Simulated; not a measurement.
# Timings for C8H20O2Si: LDA, CCSD(T) and more

C8H20O2Si (SMILES CC(C)(C)O[SiH2]OC(C)(C)C) has 31 atoms, and is taken here as neutral and with spin multiplicity 1. A run at the CCSD(T)/def2-TZVPP level (632 basis functions) finished in 90 s, on one NVIDIA H100 GPU and 11 threads of an AMD EPYC 7R13 (Zen 3). Every run below took under five minutes.

Neighbour distances include: Si–O 1.63 Å, C–O 1.43 Å, C–C 1.52 Å, Si–H 1.48 Å. Single points, computed with an electronic-structure code. Each one ran with one NVIDIA H100 GPU and 11 threads of an AMD EPYC 7R13 (Zen 3).

| Method | Basis | Energy (hartree) | Correlation energy (hartree) | HOMO–LUMO gap (eV) | Dipole (D) | Wall time | Notes |
| --- | --- | --- | --- | --- | --- | --- | --- |
| LDA | def2-TZVPP (632 functions) | −751.88757 | – | 6.38 | – | 3.6 s |  |
| revPBE-D4 | def2-TZVPP (632 functions) | −756.98574 | – | 6.54 | – | 3.3 s |  |
| B97M-V | def2-TZVPP (632 functions) | −757.02873 | – | 7.01 | – | 3.8 s |  |
| r²SCAN-D4 | def2-TZVPP (632 functions) | −756.83987 | – | 7.33 | 1.24 | 3.3 s | also forces |
| HSE06-D4 | def2-TZVPP (632 functions) | −756.43848 | – | 8.01 | – | 3.0 s |  |
| PBE0-D4 | def2-TZVPP (632 functions) | −756.47426 | – | 8.79 | – | 2.8 s |  |
| ωB97X-V | def2-TZVPP (632 functions) | −756.95673 | – | 13.06 | – | 4.0 s |  |
| PBE-QIDH | def2-TZVPP (632 functions) | −756.31429 | – | – | – | 4.0 s | 15 frozen orbitals |
| MP2 | def2-QZVPP (1240 functions) | −755.71751 | −2.13996 | – | – | 9.0 s | 15 frozen orbitals |
| RPA@PBE | def2-TZVPP (632 functions) | −756.74490 | −3.32063 | – | – | 5.0 s | 15 frozen orbitals |
| CCSD(T) | def2-TZVPP (632 functions) | −755.73512 | −2.18911 | – | – | 90 s | 15 frozen orbitals |

No ratio to LDA/def2-TZVPP is drawn for the higher levels, because of different settings or a GPU on a shared host.

The CCSD(T)/def2-TZVPP run was launched with `dft run in.yaml --threads 11 --pin off --events-out ev --progress --plain --max-ram 174080MiB --backend cuda --devices 0, --max-vram 75GiB`.

Each time is the wall time of a single run on a host shared with other jobs, which makes it rough. The program was a development build of December 2026, and later builds may differ in speed. Unless noted, its times include a search for a lower state from other starts. Results belong to these settings; their convergence is not shown here.
